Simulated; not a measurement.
# The cost of calculations on C3H11AlO6Si

C3H11AlO6Si has 22 atoms, and is taken here as neutral and with spin multiplicity 1. A run at the CCSD(T)/def2-TZVPP level finished in 76 s, on one NVIDIA H100 GPU and 4 threads of an AMD EPYC 7R13 (Zen 3).

Neighbour distances include: Si–O 1.63 to 1.65 Å, Al–O 1.69 Å, C–O 1.40 to 1.41 Å, O–H 0.96 Å. Single points, computed with an electronic-structure code. Settings: def2-TZVPP. Hardware for each run: one NVIDIA H100 GPU and 4 threads of an AMD EPYC 7R13 (Zen 3).

| Method | Energy (hartree) | Dipole (D) | Wall time | Notes |
| --- | --- | --- | --- | --- |
| PBE-D4 | −1103.92046 | 1.20 | 2.9 s | also forces |
| r²SCAN-D4 | −1104.50653 | 1.21 | 4.7 s | also forces |
| B3LYP-D4 | −1104.92373 | 1.21 | 4.3 s | also forces |
| PBE0-D4 | −1103.98840 | 1.21 | 3.9 s | also forces |
| ωB97M-V | −1104.62321 | 1.22 | 5.0 s | also forces |
| PBE-QIDH | −1103.73646 | – | 4.4 s |  |
| MP2 | −1102.81921 | – | 3.1 s |  |
| CCSD(T) | −1102.94795 | – | 76 s |  |

No ratio to PBE-D4 is drawn for the higher levels, because of different settings or a GPU on a shared host.

Times are wall-clock times, each measured once on a host shared with other jobs, which makes it rough. Other jobs may have used the GPU too. The times of the program are those of a development build of December 2026. Unless noted, its times include a search for a lower state from other starts. Results belong to these settings; their convergence is not shown here.
